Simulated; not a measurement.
# Timings for HfSO: PBE and r²SCAN

The system is a crystal of composition HfSO. A relaxation of cell and atoms at the r²SCAN+rVV10 level (6 atoms, 6×6×4 k mesh) needed 99 s, on 2 threads of an AMD EPYC (Zen 3). Every run below took under five minutes.

Starting cell: 6 atoms, space group P6_3/mmc, edges of 3.937, 3.937 and 5.833 Å, angles of 90°, 90° and 120°, 13.05 Å³ per atom. Relaxation of cell and atoms, run with an electronic-structure code. Settings: plane waves to 500 eV with PAW; a 6×6×4 k mesh; no spin polarisation. r²SCAN+rVV10 took 99 s on 2 threads of an AMD EPYC (Zen 3). Result: relaxed volume 13.25 Å³/atom, no gap.

Starting cell: 6 atoms, space group P6_3/mmc, edges of 3.512, 3.512 and 8.706 Å, angles of 90°, 90° and 120°, 15.49 Å³ per atom. Relaxation of cell and atoms, run with an electronic-structure code. Settings: plane waves to 420 eV with PAW; a 12×12×4 k mesh; no spin polarisation. PBE took 3.1 min on 1 thread of an Arm Neoverse N1. Result: relaxed volume 14.77 Å³/atom, gap 1.17 eV.

The r²SCAN+rVV10 run was launched with `dft run input.yaml --threads 2 --pin off --max-ram 2211MiB --backend cpu --events-out ev --progress --plain --runs-dir out`.

Times are wall-clock times, each measured once on a host shared with other jobs, which makes it rough. The times of the program are those of a development build of December 2026. Gaps are read on the k mesh, which can miss the band edges. The results hold for the settings shown, and need not be converged.
